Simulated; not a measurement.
# The cost of calculations on CH6GaN

CH6GaN (SMILES N[CH2][GaH2]) has 9 atoms, and is taken here as neutral and with spin multiplicity 1. A run at the CCSD(T)/def2-TZVPP level (194 basis functions) finished in 22 s, on 2 threads of an Intel Xeon 6975P-C (Granite Rapids). Every run below took under a minute.

Neighbour distances include: Ga–C 1.98 Å, C–N 1.46 Å, Ga–H 1.57 to 1.58 Å, N–H 1.01 Å. Single points, computed with an electronic-structure code. Each one ran with 2 threads of an Intel Xeon 6975P-C (Granite Rapids).

| Method | Basis | Energy (hartree) | Correlation energy (hartree) | HOMO–LUMO gap (eV) | Dipole (D) | Wall time | Notes |
| --- | --- | --- | --- | --- | --- | --- | --- |
| LDA | def2-TZVPP (194 functions) | −2017.43830 | – | 2.88 | – | 1.6 s |  |
| BLYP-D4 | def2-TZVPP (194 functions) | −2021.35735 | – | 2.99 | – | 1.2 s |  |
| B97M-V | def2-TZVPP (194 functions) | −2020.94759 | – | 3.58 | – | 4.4 s |  |
| r²SCAN-D4 | def2-TZVPP (194 functions) | −2021.25494 | – | 3.65 | 1.45 | 2.5 s | also forces |
| HSE06-D4 | def2-TZVPP (194 functions) | −2020.95227 | – | 4.54 | – | 1.8 s |  |
| LC-ωPBE | def2-TZVPP (194 functions) | −2021.02204 | – | 10.21 | – | 1.6 s |  |
| PBE0-D4 | def2-TZVPP (194 functions) | −2020.95900 | – | 5.32 | – | 1.6 s |  |
| PBE-QIDH | def2-TZVPP (194 functions) | −2020.60471 | – | – | – | 2.9 s | 11 frozen orbitals |
| MP2 | def2-QZVPP (383 functions) | −2020.00990 | −0.90392 | – | – | 13 s | 11 frozen orbitals |
| RPA@PBE | def2-TZVPP (194 functions) | −2020.04102 | −1.02928 | – | – | 3.2 s | 11 frozen orbitals |
| CCSD(T) | def2-TZVPP (194 functions) | −2019.73955 | −0.67914 | – | – | 22 s | 11 frozen orbitals |

On like hardware and at like settings, PBE-QIDH/def2-TZVPP took about 1.8 times as long as LDA/def2-TZVPP, RPA@PBE/def2-TZVPP about 2.1 times and CCSD(T)/def2-TZVPP about 14 times. No ratio to LDA/def2-TZVPP is drawn for r²SCAN-D4/def2-TZVPP or MP2/def2-QZVPP, since the runs differ in settings.

The CCSD(T)/def2-TZVPP run was launched with `dft run in.yaml --threads 2 --pin off --events-out ev --progress --plain --max-ram 4352MiB`.

Each time is the wall time of a single run on a host shared with other jobs, which makes it rough. The program was a development build of December 2026, and later builds may differ in speed. Unless noted, its times include a search for a lower state from other starts. Results belong to these settings; their convergence is not shown here.
